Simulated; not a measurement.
# What r²SCAN and PBE0 cost for CH2AlPTe

CH2AlPTe has 6 atoms, and is taken here as neutral and with spin multiplicity 3, which need not be its ground state. A run at the PBE0/def2-TZVPD level (200 basis functions) finished in 1.9 min, on 1 thread of an Intel Xeon at 2.5 GHz (Skylake/Cascade Lake).

Neighbour distances include: P–Te 2.58 Å, Al–Te 2.54 Å, Al–P 2.82 Å, C–P 1.68 Å. Single point, computed with an electronic-structure code. Settings: def2-TZVPD (200 functions); unrestricted; core potential. PBE0 took 1.9 min on 1 thread of an Intel Xeon at 2.5 GHz (Skylake/Cascade Lake). Result: energy −890.81576 hartree.

Another geometry was used too. Neighbour distances include: P–Te 2.50 Å, Al–Te 2.54 Å, Al–P 2.79 Å, C–P 1.71 Å. Single point, run with an electronic-structure code. Settings: def2-SVP (86 functions); unrestricted; no search from other starts; core potential. r²SCAN-D4 took 12 s on 1 thread of an Intel Xeon at 2.5 GHz (Skylake/Cascade Lake). Result: energy −890.87085 hartree.

The PBE0/def2-TZVPD run was launched with `dft run input.yaml --threads 1 --pin off --max-ram 2610MiB --events-out events.jsonl --progress --plain --runs-dir runs`.

Times are wall-clock times, each measured once on a host shared with other jobs, which makes it rough. The program was a development build of December 2026, and later builds may differ in speed. Unless noted, its times include a search for a lower state from other starts. Results belong to these settings; their convergence is not shown here.
